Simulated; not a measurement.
The cost of calculations on C3H4BrGeNO

C3H4BrGeNO (SMILES [GeH3][c]1ncoc1Br) has 11 atoms, and is taken here as neutral and with spin multiplicity 1. A run at the CCSD(T)/def2-SVP level (154 basis functions) needed 86 s, on 2 threads of an Intel Xeon at 2.7 GHz. Every run below took under five minutes.

Neighbour distances include: C–Br 1.86 Å, Ge–C 1.95 Å, C–O 1.37 Å, C–N 1.30 to 1.40 Å. Single points, computed with an electronic-structure code. Hardware for each run: 2 threads of an Intel Xeon at 2.7 GHz.

Method   Basis                       Energy (hartree)  Correlation energy (hartree)  Wall time  Notes
MP2      def2-TZVPP (307 functions)  −4894.50914       −1.43614                      24 s       23 frozen orbitals
CCSD(T)  def2-SVP (154 functions)    −4893.47050       −1.26113                      86 s       23 frozen orbitals

No cost ratio is given, since the runs differ in settings.

Another geometry was used too. Neighbour distances include: C–Br 1.85 Å, Ge–C 1.93 Å, C–O 1.34 to 1.35 Å, C–N 1.29 to 1.37 Å. Single point, run with an electronic-structure code. Settings: def2-SVP (154 functions); no search from other starts. r²SCAN-D4 took 3.6 s on 2 threads of an Intel Xeon at 2.7 GHz. Result: energy −4896.92213 hartree, HOMO–LUMO gap 4.91 eV.

The CCSD(T)/def2-SVP run was launched with:
    dft run input.yaml --threads 2 --pin off --max-ram 5220MiB --events-out events.jsonl --progress --plain --runs-dir runs

Each time is the wall time of a single run on a host shared with other jobs, which makes it rough. The program was a development build of December 2026, and later builds may differ in speed. Unless noted, its times include a search for a lower state from other starts. Results belong to these settings; their convergence is not shown here.
